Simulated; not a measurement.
Timings for C4H7BSi: r²SCAN, CCSD(T) and more

C4H7BSi (SMILES [SiH3]C1=CC=CB1) has 13 atoms, and is taken here as neutral and with spin multiplicity 1. A run at the CCSD(T)/def2-SVP level (123 basis functions) finished in 15 s, on 2 threads of an Intel Xeon Platinum 8259CL (Cascade Lake). Every run below took under a minute.

Neighbour distances include: Si–C 1.86 Å, C–C 1.35 to 1.51 Å, B–C 1.58 to 1.59 Å, Si–H 1.50 Å. Single points, run with an electronic-structure code. Hardware for each run: 2 threads of an Intel Xeon Platinum 8259CL (Cascade Lake).

Method   Basis                       Energy (hartree)  Correlation energy (hartree)  HOMO–LUMO gap (eV)  Dipole (D)  Wall time  Notes
PBE0     def2-SVPD (180 functions)   −470.34482        –                             3.69                1.61        7.5 s      also forces
MP2      def2-TZVPP (295 functions)  −470.02387        −0.84062                      –                   –           12 s       10 frozen orbitals
CCSD(T)  def2-SVP (123 functions)    −469.67055        −0.78429                      –                   –           15 s       10 frozen orbitals

No ratio to PBE0/def2-SVPD is drawn for MP2/def2-TZVPP or CCSD(T)/def2-SVP, since the runs differ in settings.

Another geometry was used too. Neighbour distances include: Si–C 1.87 Å, C–C 1.34 to 1.48 Å, B–C 1.57 to 1.59 Å, Si–H 1.47 Å. Single point, run with an electronic-structure code. Settings: def2-SVP (123 functions); no search from other starts. r²SCAN-D4 took 2.6 s on 2 threads of an Intel Xeon Platinum 8259CL (Cascade Lake). Result: energy −470.53968 hartree, HOMO–LUMO gap 1.96 eV.

The CCSD(T)/def2-SVP run was launched with:
    dft run input.yaml --threads 2 --pin off --max-ram 5220MiB --events-out events.jsonl --progress --plain --runs-dir runs

Times are wall-clock times, each measured once on a shared host, where other jobs can slow it. The times of the program are those of a development build of December 2026. Unless noted, its times include a search for a lower state from other starts. The results hold for the settings shown, and need not be converged.
